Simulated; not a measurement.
# Mg2Se2 at 6 levels of theory: results, times and hardware

Mg2Se2 has 4 atoms, and is taken here as neutral and with spin multiplicity 1. A run at the CCSD(T)/def2-TZVPP level (160 basis functions) finished in 42 s, on 4 threads of an Arm Neoverse V2, building on an earlier run.

Neighbour distances: Se–Se 2.46 Å, Mg–Se 2.64 to 2.65 Å, Mg–Mg 2.77 Å. Single points, computed with an electronic-structure code. Settings: no search from other starts; started from an earlier run. Each run used 4 threads of an Arm Neoverse V2.

| Method | Basis | Energy (hartree) | Correlation energy (hartree) | HOMO–LUMO gap (eV) | Dipole (D) | Wall time | Notes |
| --- | --- | --- | --- | --- | --- | --- | --- |
| BLYP-D4 | def2-TZVP (160 functions) | −5203.43568 | – | 0.82 | – | 1.8 s |  |
| PBE-D4 | def2-TZVP (160 functions) | −5202.38555 | – | 0.86 | 2.55 | 1.9 s | also forces |
| r²SCAN-D4 | def2-TZVP (160 functions) | −5203.26524 | – | 0.97 | – | 4.4 s |  |
| B3LYP-D4 | def2-TZVP (160 functions) | −5203.45135 | – | 1.68 | – | 3.1 s |  |
| PBE0-D4 | def2-TZVP (160 functions) | −5202.56742 | – | 1.93 | – | 2.9 s |  |
| CCSD(T) | def2-TZVPP (160 functions) | −5199.94898 | −0.98465 | – | – | 42 s | 20 frozen orbitals |

No ratio to PBE-D4/def2-TZVP is drawn for the higher levels, since the runs differ in settings.

The CCSD(T)/def2-TZVPP run was launched with `dft run in.yaml --threads 4 --pin off --events-out ev --progress --plain --max-ram 3916MiB`.

Each time is the wall time of a single run on a host shared with other jobs, which makes it rough. The program was a development build of December 2026, and later builds may differ in speed. Results belong to these settings; their convergence is not shown here.
